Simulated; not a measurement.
# Timings for C3H3ClN2O: HF and r²SCAN

C3H3ClN2O (SMILES On1cc(Cl)cn1) has 10 atoms, and is taken here as neutral and with spin multiplicity 1. A run at the r²SCAN-D4/def2-SVP level (117 basis functions) took 4.2 s, on 2 threads of an Arm Neoverse N1. Every run below took under ten seconds.

Neighbour distances include: C–Cl 1.71 Å, N–O 1.36 Å, N–N 1.31 Å, C–N 1.33 to 1.34 Å. Single points, run with an electronic-structure code. Each run used 2 threads of an Arm Neoverse N1.

| Method | Basis | Energy (hartree) | HOMO–LUMO gap (eV) | Wall time | Notes |
| --- | --- | --- | --- | --- | --- |
| r²SCAN-D4 | def2-SVP (117 functions) | −760.40668 | 5.36 | 4.2 s | no search from other starts |
| HF | STO-3G (42 functions) | −749.76688 | – | 0.36 s |  |

No ratio is drawn from the two times, since the runs differ in settings.

The r²SCAN-D4/def2-SVP run was launched with `dft run input.yaml --threads 2 --pin off --max-ram 5220MiB --events-out events.jsonl --progress --plain --runs-dir runs`.

Times are wall-clock times, each measured once on a host shared with other jobs, which makes it rough. The times of the program are those of a development build of December 2026. Unless noted, its times include a search for a lower state from other starts. The results hold for the settings shown, and need not be converged.
